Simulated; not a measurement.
# BSiHCl2F at 2 levels of theory: results, times and hardware

BSiHCl2F (SMILES F[SiH](Cl)[B+]Cl) has 6 atoms, and is taken here with a charge of +1 and with spin multiplicity 1. A run at the r²SCAN-D4/def2-SVP level (87 basis functions) finished in 4.8 s, on 1 thread of an AMD EPYC (Zen 3).

Neighbour distances include: Si–Cl 1.96 Å, Si–F 1.60 Å, B–Cl 1.53 Å, B–Si 2.09 Å. Single points, run with an electronic-structure code. Each run used 1 thread of an AMD EPYC (Zen 3).
- r²SCAN-D4 (def2-SVP, 87 functions; no search from other starts): 4.8 s; energy −1334.34759 hartree, HOMO–LUMO gap 3.99 eV
- HF (STO-3G, 38 functions): 0.67 s; energy −1317.54714 hartree

No ratio is drawn from the two times, since the runs differ in settings.

The r²SCAN-D4/def2-SVP run was launched with `dft run input.yaml --threads 1 --pin off --max-ram 2610MiB --events-out events.jsonl --progress --plain --runs-dir runs`.

Each time is the wall time of a single run on a host shared with other jobs, which makes it rough. The times of the program are those of a development build of December 2026. Unless noted, its times include a search for a lower state from other starts. Results belong to these settings; their convergence is not shown here.
